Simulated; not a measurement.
# Timings for C2H6FO: PBE and PBE0

C2H6FO has 10 atoms, and is taken here as neutral and with spin multiplicity 2. A geometry optimisation at the PBE0/def2-SVP level (86 basis functions) took 47 s, on 2 threads of an Intel Xeon 6975P-C (Granite Rapids). Every run below took under a minute.

Neighbour distances at the start: C–F 1.37 Å, C–O 1.35 Å, C–H 1.09 to 1.12 Å. No bond of normal length joins CH3F and CH3O, which come within 2.27 Å. Geometry optimisation, computed with an electronic-structure code. Settings: def2-SVP (86 functions); unrestricted. PBE0 took 47 s on 2 threads of an Intel Xeon 6975P-C (Granite Rapids). Result: energy −254.32194 hartree, dipole 0.52 D.

Neighbour distances at the start: C–F 1.39 Å, C–O 1.35 Å, C–H 1.09 to 1.13 Å. No bond of normal length joins CH3F and CH3O, which come within 2.27 Å. Geometry optimisation, run with an electronic-structure code. Settings: def2-SVP (86 functions); unrestricted. PBE-D4 took 59 s on 2 threads of an Arm Neoverse V2. Result: energy −254.30964 hartree, dipole 0.88 D.

The PBE0 run was launched with `dft run input.yaml --threads 2 --pin off --max-ram 3072MiB --backend cpu --events-out ev --progress --plain --runs-dir out`.

Times are wall-clock times, each measured once on a host shared with other jobs, which makes it rough. The program was a development build of December 2026, and later builds may differ in speed. Unless noted, its times include a search for a lower state from other starts. Results belong to these settings; their convergence is not shown here.
